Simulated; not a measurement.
# Timings for CH6Al2: PBE, MP2 and more

CH6Al2 has 9 atoms, and is taken here with a charge of +1 and with spin multiplicity 2. A run at the MP2/def2-QZVPP level (377 basis functions) needed 42 s, on 2 threads of an Arm Neoverse V2. Every run below took under a minute.

Neighbour distances: Al–C 1.94 Å, Al–H 1.59 Å, C–H 1.10 Å. Single points, computed with an electronic-structure code. Settings: unrestricted. Each one ran with 2 threads of an Arm Neoverse V2.

| Method | Basis | Energy (hartree) | Correlation energy (hartree) | Wall time | Notes |
| --- | --- | --- | --- | --- | --- |
| PBE-D4 | def2-TZVPP (199 functions) | −525.88242 | – | 20 s |  |
| r²SCAN-D4 | def2-TZVPP (199 functions) | −526.13785 | – | 23 s |  |
| B3LYP-D4 | def2-TZVPP (199 functions) | −526.28116 | – | 15 s |  |
| PBE0-D4 | def2-TZVPP (199 functions) | −525.93316 | – | 14 s |  |
| ωB97M-V | def2-TZVPP (199 functions) | −526.13757 | – | 32 s |  |
| B2PLYP | def2-TZVPP (199 functions) | −525.93480 | – | 16 s | 11 frozen orbitals |
| MP2 | def2-TZVPP (199 functions) | −525.17723 | −0.30132 | 7.0 s | 11 frozen orbitals |
| MP2 | def2-QZVPP (377 functions) | −525.21485 | −0.32161 | 42 s | 11 frozen orbitals |

No ratio to PBE-D4/def2-TZVPP is drawn for the higher levels, because of different settings or searches for a lower state.

The MP2/def2-QZVPP run was launched with `dft run in.yaml --threads 2 --pin off --events-out ev --progress --plain --max-ram 4352MiB`.

Times are wall-clock times, each measured once on a shared host, where other jobs can slow it. The program was a development build of December 2026, and later builds may differ in speed. Unless noted, its times include a search for a lower state from other starts. Results belong to these settings; their convergence is not shown here.
